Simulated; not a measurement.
# Timings for In2Br4Cl2: PBE, CCSD(T) and more

In2Br4Cl2 has 8 atoms, and is taken here as neutral and with spin multiplicity 1. A run at the CCSD(T)/def2-SVP level (216 basis functions) finished in 13 s, on one NVIDIA H100 GPU and 2 threads of an AMD EPYC 7R13 (Zen 3), building on an earlier run. Every run below took under a minute.

Neighbour distances: In–Br 2.46 Å, In–Cl 2.54 Å. Single points, computed with an electronic-structure code. Settings: no search from other starts; core potential; started from an earlier run. Each one ran with one NVIDIA H100 GPU and 2 threads of an AMD EPYC 7R13 (Zen 3).

| Method | Basis | Energy (hartree) | Correlation energy (hartree) | HOMO–LUMO gap (eV) | Wall time | Notes |
| --- | --- | --- | --- | --- | --- | --- |
| BLYP-D4 | def2-TZVP (366 functions) | −11597.72307 | – | 3.39 | 5.0 s |  |
| PBE-D4 | def2-TZVP (366 functions) | −11595.78900 | – | 3.50 | 7.5 s | also forces |
| r²SCAN-D4 | def2-TZVP (366 functions) | −11597.73174 | – | 4.01 | 8.5 s |  |
| B3LYP-D4 | def2-TZVP (366 functions) | −11597.98572 | – | 5.04 | 7.5 s |  |
| PBE0-D4 | def2-TZVP (366 functions) | −11596.22048 | – | 5.59 | 7.0 s | also forces |
| B2PLYP | def2-TZVP (366 functions) | −11595.47661 | – | – | 11 s | 54 frozen orbitals |
| MP2 | def2-TZVP (366 functions) | −11589.51933 | −2.00767 | – | 7.0 s | 54 frozen orbitals |
| RPA@PBE | def2-TZVP (366 functions) | −11590.33220 | −2.95853 | – | 8.0 s | 54 frozen orbitals |
| CCSD(T) | def2-SVP (216 functions) | −11587.33224 | −1.40620 | – | 13 s | 54 frozen orbitals |

No ratio to PBE-D4/def2-TZVP is drawn for the higher levels, because of different settings or a start from an earlier run.

The CCSD(T)/def2-SVP run was launched with `dft run in.yaml --threads 2 --pin off --events-out ev --progress --plain --max-ram 32768MiB --backend cuda --devices 0, --max-vram 18GiB`.

Each time is the wall time of a single run on a shared host, where other jobs can slow it. Other jobs may have used the GPU too. The program was a development build of December 2026, and later builds may differ in speed. The results hold for the settings shown, and need not be converged.
